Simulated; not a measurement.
The cost of calculations on Mg4Rh

The system is a crystal of composition Mg4Rh. A run at the r²SCAN level (5 atoms, 12×12×4 k mesh) needed 46 s, on 1 thread of an Intel Xeon at 2.5 GHz (Skylake/Cascade Lake).

Starting cell: 5 atoms, space group P-3m1, edges of 3.087, 3.087 and 12.115 Å, angles of 90°, 90° and 120°, 19.99 Å³ per atom. Relaxation of cell and atoms, run with an electronic-structure code. Settings: plane waves to 420 eV with PAW; a 12×12×4 k mesh; no spin polarisation. PBE took 97 s on 1 thread of an Intel Xeon at 2.5 GHz (Skylake/Cascade Lake). Result: relaxed volume 19.85 Å³/atom, no gap.

Another cell: 5 atoms, space group P-3m1, edges of 3.079, 3.079 and 12.088 Å, angles of 90°, 90° and 120°, 19.85 Å³ per atom. Single point with forces and stress, run with an electronic-structure code. Settings: plane waves to 500 eV with PAW; a 12×12×4 k mesh; no spin polarisation. r²SCAN took 46 s on 1 thread of an Intel Xeon at 2.5 GHz (Skylake/Cascade Lake). Result: no gap, pressure −1.4 GPa, largest force 0.149 eV/Å.

The r²SCAN run was launched with:
    dft run input.yaml --threads 1 --pin off --max-ram 2560MiB --backend cpu --events-out ev --progress --plain --runs-dir out

Times are wall-clock times, each measured once on a host shared with other jobs, which makes it rough. The program was a development build of December 2026, and later builds may differ in speed. The results hold for the settings shown, and need not be converged.
